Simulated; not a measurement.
# GaAlBSiH4 at 2 levels of theory: results, times and hardware

GaAlBSiH4 has 8 atoms, and is taken here with a charge of +1 and with spin multiplicity 1. A run at the r²SCAN-D4/def2-SVP level (102 basis functions) needed 2.6 s, on 2 threads of an Intel Xeon Platinum 8259CL (Cascade Lake). Every run below took under ten seconds.

Neighbour distances: Al–Si 2.48 Å, Al–B 2.07 Å, Al–H 1.74 Å, B–H 1.18 Å. No bond of normal length joins AlBSiH4 and Ga, which come within 2.69 Å. Single points, computed with an electronic-structure code. Each one ran with 2 threads of an Intel Xeon Platinum 8259CL (Cascade Lake).

| Method | Basis | Energy (hartree) | HOMO–LUMO gap (eV) | Wall time | Notes |
| --- | --- | --- | --- | --- | --- |
| r²SCAN-D4 | def2-SVP (102 functions) | −2483.12198 | 1.46 | 2.6 s | no search from other starts |
| HF | STO-3G (45 functions) | −2451.80247 | – | 3.6 s |  |

No ratio is drawn from the two times, since the runs differ in settings.

The r²SCAN-D4/def2-SVP run was launched with `dft run input.yaml --threads 2 --pin off --max-ram 4350MiB --events-out events.jsonl --progress --plain --runs-dir runs`.

Each time is the wall time of a single run on a shared host, where other jobs can slow it. The times of the program are those of a development build of December 2026. Unless noted, its times include a search for a lower state from other starts. The results hold for the settings shown, and need not be converged.
